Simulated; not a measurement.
# What r²SCAN and CCSD(T) cost for C3H3BBrNS

C3H3BBrNS (SMILES Bc1ncsc1Br) has 10 atoms, and is taken here as neutral and with spin multiplicity 1. A run at the CCSD(T)/def2-SVP level (135 basis functions) finished in 18 s, on 2 threads of an Intel Xeon 6975P-C (Granite Rapids). Every run below took under a minute.

Neighbour distances include: C–Br 1.87 Å, C–S 1.73 to 1.76 Å, C–N 1.29 to 1.39 Å, C–C 1.40 Å. Single points, run with an electronic-structure code. Each one ran with 2 threads of an Intel Xeon 6975P-C (Granite Rapids).

| Method | Basis | Energy (hartree) | Correlation energy (hartree) | Wall time | Notes |
| --- | --- | --- | --- | --- | --- |
| MP2 | def2-TZVPP (287 functions) | −3165.68406 | −1.21625 | 12 s | 19 frozen orbitals |
| CCSD(T) | def2-SVP (135 functions) | −3164.85877 | −1.06752 | 18 s | 19 frozen orbitals |

No ratio is drawn from the two times, since the runs differ in settings.

Another geometry was used too. Neighbour distances include: C–Br 1.87 Å, C–S 1.73 to 1.75 Å, C–N 1.27 to 1.37 Å, C–C 1.38 Å. Single point, computed with an electronic-structure code. Settings: def2-SVP (135 functions); no search from other starts. r²SCAN-D4 took 2.7 s on 2 threads of an Intel Xeon 6975P-C (Granite Rapids). Result: energy −3167.30894 hartree, HOMO–LUMO gap 3.71 eV.

The CCSD(T)/def2-SVP run was launched with `dft run input.yaml --threads 2 --pin off --max-ram 5220MiB --events-out events.jsonl --progress --plain --runs-dir runs`.

Times are wall-clock times, each measured once on a host shared with other jobs, which makes it rough. The times of the program are those of a development build of December 2026. Unless noted, its times include a search for a lower state from other starts. The results hold for the settings shown, and need not be converged.
